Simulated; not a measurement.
# How long does CCSD(T) take for BSi2H6?

BSi2H6 has 9 atoms, and is taken here as neutral and with spin multiplicity 2. A run at the CCSD(T)/def2-SVP level (80 basis functions) finished in 8.1 s, on 1 thread of an Intel Xeon Platinum 8259CL (Cascade Lake). Every run below took under ten seconds.

Neighbour distances: Si–Si 2.71 Å, B–Si 2.00 Å, Si–H 1.50 Å, B–H 1.22 Å. Single points, computed with an electronic-structure code. Settings: unrestricted. Hardware for each run: 1 thread of an Intel Xeon Platinum 8259CL (Cascade Lake).

| Method | Basis | Energy (hartree) | Correlation energy (hartree) | Wall time | Notes |
| --- | --- | --- | --- | --- | --- |
| MP2 | def2-TZVPP (199 functions) | −606.33354 | −0.35843 | 7.8 s | 11 frozen orbitals |
| CCSD(T) | def2-SVP (80 functions) | −606.10442 | −0.35990 | 8.1 s | 11 frozen orbitals |

No cost ratio is given, since the runs differ in settings.

Another geometry was used too. Neighbour distances: Si–Si 2.32 Å, B–Si 2.04 Å, Si–H 1.51 Å, B–H 1.22 Å. Single point, computed with an electronic-structure code. Settings: def2-TZVPD (177 functions); unrestricted. PBE0 took 4.2 s on 2 threads of an Intel Xeon 6975P-C (Granite Rapids). Result: energy −607.08568 hartree.

The CCSD(T)/def2-SVP run was launched with `dft run input.yaml --threads 1 --pin off --max-ram 2610MiB --events-out events.jsonl --progress --plain --runs-dir runs`.

Times are wall-clock times, each measured once on a host shared with other jobs, which makes it rough. The program was a development build of December 2026, and later builds may differ in speed. Unless noted, its times include a search for a lower state from other starts. Results belong to these settings; their convergence is not shown here.
